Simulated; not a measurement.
# Timings for C4H8AlF3O: PBE, PBE0 and more

C4H8AlF3O has 17 atoms, and is taken here with a charge of +1 and with spin multiplicity 2. A run at the PBE0-D4/def2-TZVP level (333 basis functions) finished in 1.7 min, on 4 threads of an Arm Neoverse V2. Every run below took under five minutes.

Neighbour distances include: Al–F 1.68 to 1.69 Å, Al–O 1.93 Å, C–O 1.46 Å, C–C 1.53 to 1.56 Å. Single points, run with an electronic-structure code. Settings: def2-TZVP (333 functions); unrestricted; no search from other starts. Each one ran with 4 threads of an Arm Neoverse V2.

| Method | Energy (hartree) | Wall time | Notes |
| --- | --- | --- | --- |
| LDA | −769.56591 | 8.5 s | started from an earlier run |
| PBE-D4 | −773.81892 | 18 s | started from an earlier run |
| PBE0-D4 | −773.83424 | 1.7 min |  |

No ratio to PBE-D4 is drawn for PBE0-D4, since the runs differ in settings.

The PBE0-D4 run was launched with `dft run in.yaml --threads 4 --pin off --events-out ev --progress --plain --max-ram 4787MiB`.

Each time is the wall time of a single run on a host shared with other jobs, which makes it rough. The times of the program are those of a development build of December 2026. The results hold for the settings shown, and need not be converged.
